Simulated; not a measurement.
The cost of calculations on AuGe6

AuGe6 has 7 atoms, and is taken here with a charge of −1 and with spin multiplicity 1. A run at the RPA@PBE/def2-SVPD level (263 basis functions) took 25 s, on 4 threads of an Arm Neoverse V2, building on an earlier run. Every run below took under a minute.

Neighbour distances: Au–Ge 2.50 to 2.71 Å, Ge–Ge 2.57 to 2.78 Å. Single points, computed with an electronic-structure code. Settings: no search from other starts; core potential; started from an earlier run. Hardware for each run: 4 threads of an Arm Neoverse V2.

Method     Basis                      Energy (hartree)  Correlation energy (hartree)  HOMO–LUMO gap (eV)  Wall time  Notes
PBE-D4     def2-SVP (224 functions)   −12594.67403      –                             1.46                6.5 s      also forces
r²SCAN-D4  def2-SVP (224 functions)   −12596.50315      –                             1.62                14 s
B3LYP-D4   def2-SVP (224 functions)   −12596.78463      –                             2.42                13 s
PBE0-D4    def2-SVP (224 functions)   −12594.90807      –                             2.69                17 s
MP2        def2-SVPD (263 functions)  −12587.37567      −1.83897                      –                   23 s       54 frozen orbitals
RPA@PBE    def2-SVPD (263 functions)  −12587.82682      −2.42158                      –                   25 s       54 frozen orbitals

No ratio to PBE-D4/def2-SVP is drawn for the higher levels, since the runs differ in settings.

The RPA@PBE/def2-SVPD run was launched with:
    dft run in.yaml --threads 4 --pin off --events-out ev --progress --plain --max-ram 4787MiB

Times are wall-clock times, each measured once on a host shared with other jobs, which makes it rough. The program was a development build of December 2026, and later builds may differ in speed. Results belong to these settings; their convergence is not shown here.
